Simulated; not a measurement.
# What PBE and r²SCAN cost for W2MoGe6

The system is a crystal of composition W2MoGe6. A run at the r²SCAN level (9 atoms, 10×10×10 k mesh) needed 10 min, on 1 thread of an Intel Xeon at 2.7 GHz.

Cell: 9 atoms, space group Fmmm, edges of 8.210, 7.471 and 4.770 Å, angles of 81°, 64° and 35°, 15.42 Å³ per atom. Single points with forces, stress, bands on a path, DOS, Bader charges, populations and fields on a grid, computed with an electronic-structure code. Settings: a 10×10×10 k mesh; no spin polarisation. Hardware for each run: 1 thread of an Intel Xeon at 2.7 GHz.

| Method | Basis | Gap (eV) | Pressure (GPa) | Largest force (eV/Å) | Wall time |
| --- | --- | --- | --- | --- | --- |
| LDA | PAW, 420 eV | none | −9.7 | 0.129 | 6.2 min |
| PBE | PAW, 420 eV | none | 0.0 | 0.002 | 7.5 min |
| r²SCAN | PAW, 500 eV | none | −4.4 | 0.125 | 10 min |

No ratio to PBE is drawn for r²SCAN, since the runs differ in settings.

The r²SCAN run was launched with `dft run input.yaml --threads 1 --pin off --max-ram 2560MiB --backend cpu --events-out ev --progress --plain --runs-dir out`.

Times are wall-clock times, each measured once on a shared host, where other jobs can slow it. The program was a development build of December 2026, and later builds may differ in speed. Results belong to these settings; their convergence is not shown here.
